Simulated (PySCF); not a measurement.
# C6H4OS3 at 2 levels of theory: results, times and hardware

C6H4OS3 (SMILES Oc1csc2cc(S)sc12) has 14 atoms, and is taken here as neutral and with spin multiplicity 1. A run at the PBE0/def2-SVP level (172 basis functions) needed 10 s in PySCF, on 1 thread of an Arm Neoverse V2. Every run below took under a minute.

Neighbour distances include: C–S 1.73 to 1.75 Å, C–O 1.36 Å, C–C 1.36 to 1.42 Å, S–H 1.33 Å. NMR calculation, computed with PySCF 2.14.0 (with in-house routines). Settings: pcSseg-1 (211 functions); density fitting; continuum solvent, benzene. ωB97X-D took 38 s on 1 thread of an Arm Neoverse V2. Result: mean C shielding 50.7 ppm, mean H shielding 26.16 ppm, HOMO–LUMO gap 8.21 eV.

The geometry is the same as above. Single point, computed with PySCF 2.14.0 (with in-house routines). Settings: def2-SVP (172 functions); density fitting; continuum solvent, benzene. PBE0 took 10 s on 1 thread of an Arm Neoverse V2. Result: energy −1499.46730 hartree, HOMO–LUMO gap 4.95 eV, dipole 1.60 D.

Each time is the wall time of a single run on a shared host, where other jobs can slow it. The results hold for the settings shown, and need not be converged.
